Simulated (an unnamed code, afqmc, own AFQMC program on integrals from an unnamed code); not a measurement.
# C4H11BS: results and run times by method

C4H11BS has 17 atoms, and is taken here as neutral and with spin multiplicity 1. A run at the CCSD(T)/def2-TZVPP level (351 basis functions) finished in 9.5 s in the unnamed code, on one NVIDIA H100 GPU and 1 thread of an AMD EPYC 7R13 (Zen 3).

Neighbour distances include: B–S 1.80 Å, C–C 1.53 to 1.54 Å, B–C 1.58 Å, S–H 1.35 Å. Single points, computed with the unnamed code. Each one ran with one NVIDIA H100 GPU and 1 thread of an AMD EPYC 7R13 (Zen 3).

| Method | Basis | Energy (hartree) | Correlation energy (hartree) | Wall time | Notes |
| --- | --- | --- | --- | --- | --- |
| PBE | def2-TZVP (258 functions) | −581.75983 | – | 8.0 s | unrestricted |
| r²SCAN | def2-TZVP (258 functions) | −582.06028 | – | 11 s | unrestricted |
| HF | def2-SVP (143 functions) | −579.88095 | – | 1.3 s | unrestricted |
| B3LYP | def2-TZVP (258 functions) | −582.23971 | – | 11 s | unrestricted |
| PBE0 | def2-TZVP (258 functions) | −581.83375 | – | 11 s | unrestricted |
| ωB97M-V | def2-TZVP (258 functions) | −582.07094 | – | 16 s | unrestricted |
| B2PLYP | def2-TZVP (258 functions) | −581.88537 | – | 8.5 s | 10 frozen orbitals; unrestricted |
| MP2 | def2-QZVPP (685 functions) | −581.28443 | −1.05301 | 6.5 s | 10 frozen orbitals |
| CCSD(T) | def2-TZVPP (351 functions) | −581.31596 | −1.10409 | 9.5 s | 10 frozen orbitals |

No ratio to PBE/def2-TZVP is drawn for the higher levels, because of different settings or searches for a lower state. A busy host probably lengthened the run of B3LYP/def2-TZVP.

The geometry is the same as above. Single point, computed with afqmc (an in-house AFQMC program). Settings: def2-SVP (143 functions); 36 correlated electrons; integrals made beforehand; AFQMC/CISD (phaseless, with the CISD trial state; statistical error 0.65 millihartree) on one NVIDIA H100 GPU and 2 threads of an AMD EPYC 7R13 (Zen 3). Result: energy −580.79089 hartree.

The CCSD(T)/def2-TZVPP run was launched with `dft run in.yaml --threads 1 --pin off --events-out ev --progress --plain --max-ram 16896MiB --backend cuda --devices 0, --max-vram 18GiB`.

Times are wall-clock times, each measured once on a shared host, where other jobs can slow it. Other jobs may have used the GPU too. The unnamed code was a development build of December 2026, and later builds may differ in speed. Unless noted, its times include a search for a lower state from other starts. Results belong to these settings; their convergence is not shown here.
